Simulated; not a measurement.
# What LDA and B3LYP cost for C8H18N2

C8H18N2 (SMILES CCCCN=NCCCC) has 28 atoms, and is taken here as neutral and with spin multiplicity 3, which need not be its ground state. A run at the B3LYP-D4/def2-TZVP level (418 basis functions) needed 22 s, on 4 threads of an Intel Xeon Platinum 8488C (Sapphire Rapids).

Neighbour distances: N–N 1.23 Å, C–N 1.46 Å, C–C 1.53 Å, C–H 1.09 Å. Single point with forces, computed with an electronic-structure code. Settings: def2-TZVP (418 functions); unrestricted. B3LYP-D4 took 22 s on 4 threads of an Intel Xeon Platinum 8488C (Sapphire Rapids). Result: energy −425.26789 hartree, dipole 0.24 D.

Another geometry was used too. Neighbour distances: N–N 1.23 Å, C–N 1.45 Å, C–C 1.52 Å, C–H 1.09 to 1.10 Å. Single point with forces, computed with an electronic-structure code. Settings: def2-mTZVPP (290 functions); restricted open-shell. LDA took 12 s on one NVIDIA H100 GPU and 4 threads of an AMD EPYC 7R13 (Zen 3). Result: energy −421.31194 hartree, dipole 0.27 D.

The B3LYP-D4/def2-TZVP run was launched with `dft run input.yaml --threads 4 --pin off --max-ram 11264MiB --backend cpu --events-out ev --progress --plain --runs-dir out`.

Each time is the wall time of a single run on a shared host, where other jobs can slow it. Other jobs may have used the GPU too. The times of the program are those of a development build of December 2026. Unless noted, its times include a search for a lower state from other starts. The results hold for the settings shown, and need not be converged.
